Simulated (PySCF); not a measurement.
# Timings for C3H5AlO: PBE, PBE0 and more

C3H5AlO (SMILES C#[C][AlH][O]C) has 10 atoms, and is taken here as neutral and with spin multiplicity 1. A run at the PBE0/def2-SVP level (99 basis functions) finished in 43 s in PySCF, on 1 thread of an Intel Xeon at 2.7 GHz. Every run below took under five minutes.

Neighbour distances include: Al–O 1.65 Å, Al–C 1.95 Å, C–O 1.40 Å, C–C 1.21 Å. Single points with forces, computed with PySCF 2.14.0. Each run used 1 thread of an Intel Xeon at 2.7 GHz.

| Method | Basis | Energy (hartree) | HOMO–LUMO gap (eV) | Dipole (D) | Wall time | Notes |
| --- | --- | --- | --- | --- | --- | --- |
| PBE | def2-TZVP (191 functions) | −434.65602 | 4.60 | 1.13 | 2.6 min |  |
| HF | def2-SVP (99 functions) | −433.06172 | 12.77 | 1.19 | 10 s |  |
| B3LYP | 6-31G* (89 functions) | −434.95432 | 6.39 | 1.21 | 49 s | Cartesian functions |
| M06-2X | def2-SVP (99 functions) | −434.62934 | 8.96 | 1.26 | 74 s |  |
| PBE0 | def2-SVP (99 functions) | −434.38411 | 6.93 | 1.24 | 43 s |  |

On like hardware and at like settings, PBE0/def2-SVP took about 4.2 times as long as HF/def2-SVP. No ratio to HF/def2-SVP is drawn for B3LYP/6-31G*, since the runs differ in settings.

The PBE0/def2-SVP run was launched with `OMP_NUM_THREADS=1 python input.py`.

Each time is the wall time of a single run on a shared host, where other jobs can slow it. The results hold for the settings shown, and need not be converged.
